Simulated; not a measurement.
# ZrH5O4Cl: results and run times by method

ZrH5O4Cl has 11 atoms, and is taken here as neutral and with spin multiplicity 1. A geometry optimisation at the PBE0-D4/def2-SVP level (130 basis functions) needed 49 s, on 4 threads of an Arm Neoverse V1. Every run below took under a minute.

Neighbour distances at the start: Zr–O 1.92 to 2.03 Å, Cl–H 1.33 Å, O–H 0.95 to 0.96 Å. No bond of normal length joins ZrH4O4 and HCl, which come within 2.20 Å. Geometry optimisation, run with an electronic-structure code. Settings: def2-SVP (130 functions); core potential. PBE0-D4 took 49 s on 4 threads of an Arm Neoverse V1. Result: energy −810.57253 hartree, dipole 2.79 D.

Neighbour distances at the start: Zr–O 1.93 to 2.03 Å, Cl–H 1.32 Å, O–H 0.94 Å. No bond of normal length joins ZrH4O4 and HCl, which come within 2.20 Å. Geometry optimisation, run with an electronic-structure code. Settings: def2-SVP (130 functions); core potential. HF took 24 s on 2 threads of an Intel Xeon 6975P-C (Granite Rapids). Result: energy −808.28429 hartree, dipole 3.06 D.

The PBE0-D4 run was launched with `dft run input.yaml --threads 4 --pin off --max-ram 5120MiB --backend cpu --events-out ev --progress --plain --runs-dir out`.

Times are wall-clock times, each measured once on a host shared with other jobs, which makes it rough. The times of the program are those of a development build of December 2026. Unless noted, its times include a search for a lower state from other starts. Results belong to these settings; their convergence is not shown here.
